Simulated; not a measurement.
# Timings for Cd2H2Cl2: PBE, PBE0 and more

Cd2H2Cl2 has 6 atoms, and is taken here as neutral and with spin multiplicity 3, which need not be its ground state. A run at the PBE0-D4/def2-TZVP level (166 basis functions) finished in 7.0 s, on 4 threads of an Arm Neoverse V2.

Neighbour distances: Cd–Cl 2.55 Å, Cd–H 1.68 Å. Single points, run with an electronic-structure code. Settings: def2-TZVP (166 functions); unrestricted; no search from other starts; core potential. Each run used 4 threads of an Arm Neoverse V2.
- PBE-D4 (started from an earlier run): 8.5 s; energy −1256.70785 hartree
- r²SCAN-D4 (started from an earlier run): 9.0 s; energy −1257.12842 hartree
- PBE0-D4: 7.0 s; energy −1256.75050 hartree

No ratio to PBE-D4 is drawn for r²SCAN-D4 or PBE0-D4, because of different settings or a start from an earlier run.

The PBE0-D4 run was launched with `dft run in.yaml --threads 4 --pin off --events-out ev --progress --plain --max-ram 3916MiB`.

Times are wall-clock times, each measured once on a shared host, where other jobs can slow it. The times of the program are those of a development build of December 2026. The results hold for the settings shown, and need not be converged.
